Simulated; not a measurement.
# BSiSbNH8 at 3 levels of theory: results, times and hardware

BSiSbNH8 (SMILES B[NH2+][SiH2][SbH2]) has 12 atoms, and is taken here with a charge of +1 and with spin multiplicity 1. A run at the CCSD(T)/def2-SVP level (112 basis functions) finished in 13 s, on 2 threads of an Intel Xeon Platinum 8375C (Ice Lake). Every run below took under a minute.

Neighbour distances include: Si–Sb 2.62 Å, Si–N 1.98 Å, B–N 1.50 Å, Sb–H 1.72 Å. Single points, computed with an electronic-structure code. Settings: core potential. Hardware for each run: 2 threads of an Intel Xeon Platinum 8375C (Ice Lake).

| Method | Basis | Energy (hartree) | Correlation energy (hartree) | Wall time | Notes |
| --- | --- | --- | --- | --- | --- |
| MP2 | def2-TZVPP (266 functions) | −612.60825 | −0.79220 | 11 s | 11 frozen orbitals |
| CCSD(T) | def2-SVP (112 functions) | −612.16465 | −0.55620 | 13 s | 11 frozen orbitals |

No cost ratio is given, since the runs differ in settings.

Another geometry was used too. Neighbour distances include: Si–Sb 2.60 Å, Si–N 2.05 Å, B–N 1.45 Å, Sb–H 1.69 Å. Single point, run with an electronic-structure code. Settings: def2-SVP (112 functions); no search from other starts; core potential. r²SCAN-D4 took 2.9 s on 2 threads of an Intel Xeon Platinum 8375C (Ice Lake). Result: energy −613.76434 hartree, HOMO–LUMO gap 4.62 eV.

The CCSD(T)/def2-SVP run was launched with `dft run input.yaml --threads 2 --pin off --max-ram 4350MiB --events-out events.jsonl --progress --plain --runs-dir runs`.

Each time is the wall time of a single run on a shared host, where other jobs can slow it. The program was a development build of December 2026, and later builds may differ in speed. Unless noted, its times include a search for a lower state from other starts. Results belong to these settings; their convergence is not shown here.
